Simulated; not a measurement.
# C2H9N at 11 levels of theory: results, times and hardware

C2H9N (SMILES CNC.[H][H]) has 12 atoms, and is taken here as neutral and with spin multiplicity 1. A run at the CCSD(T)/def2-TZVPPD level (264 basis functions) took 25 s, on 4 threads of an AMD EPYC 9R45 (Zen 5). Every run below took under a minute.

Neighbour distances: C–N 1.44 Å, N–H 1.01 Å, C–H 1.09 to 1.10 Å, H–H 0.75 Å. No bond of normal length joins H2 and C2H7N, which come within 2.50 Å. Single points, computed with an electronic-structure code. Each run used 4 threads of an AMD EPYC 9R45 (Zen 5).

| Method | Basis | Energy (hartree) | Correlation energy (hartree) | Wall time | Notes |
| --- | --- | --- | --- | --- | --- |
| BLYP-D4 | def2-TZVPPD (264 functions) | −136.32759 | – | 0.70 s |  |
| PBE-D4 | def2-TZVPPD (264 functions) | −136.20360 | – | 0.65 s |  |
| B97M-V | def2-TZVPPD (264 functions) | −136.37999 | – | 1.9 s |  |
| r²SCAN-D4 | def2-TZVPPD (264 functions) | −136.30372 | – | 0.95 s |  |
| HF | STO-3G (24 functions) | −133.72557 | – | 0.05 s |  |
| B3LYP-D4 | def2-TZVPPD (264 functions) | −136.41506 | – | 0.75 s |  |
| HSE06-D4 | def2-TZVPPD (264 functions) | −136.21600 | – | 0.80 s |  |
| ωB97M-V | def2-TZVPPD (264 functions) | −136.30032 | – | 2.0 s |  |
| B2PLYP | def2-TZVPPD (264 functions) | −136.26311 | – | 1.6 s | 3 frozen orbitals |
| MP2 | def2-QZVPPD (486 functions) | −136.08618 | −0.64901 | 7.0 s | 3 frozen orbitals |
| CCSD(T) | def2-TZVPPD (264 functions) | −136.10776 | −0.67738 | 25 s | 3 frozen orbitals |

On like hardware and at like settings, ωB97M-V/def2-TZVPPD took about as long as B97M-V/def2-TZVPPD, B2PLYP/def2-TZVPPD about 0.82 times as long and CCSD(T)/def2-TZVPPD about 13 times as long. A ratio under one can come from fewer iterations or a quieter host. No ratio to B97M-V/def2-TZVPPD is drawn for B3LYP-D4/def2-TZVPPD, HSE06-D4/def2-TZVPPD or MP2/def2-QZVPPD, because of different settings or a very short run.

The CCSD(T)/def2-TZVPPD run was launched with `dft run in.yaml --threads 4 --pin off --events-out ev --progress --plain --max-ram 9574MiB`.

Each time is the wall time of a single run on a host shared with other jobs, which makes it rough. The times of the program are those of a development build of December 2026. Unless noted, its times include a search for a lower state from other starts. Results belong to these settings; their convergence is not shown here.
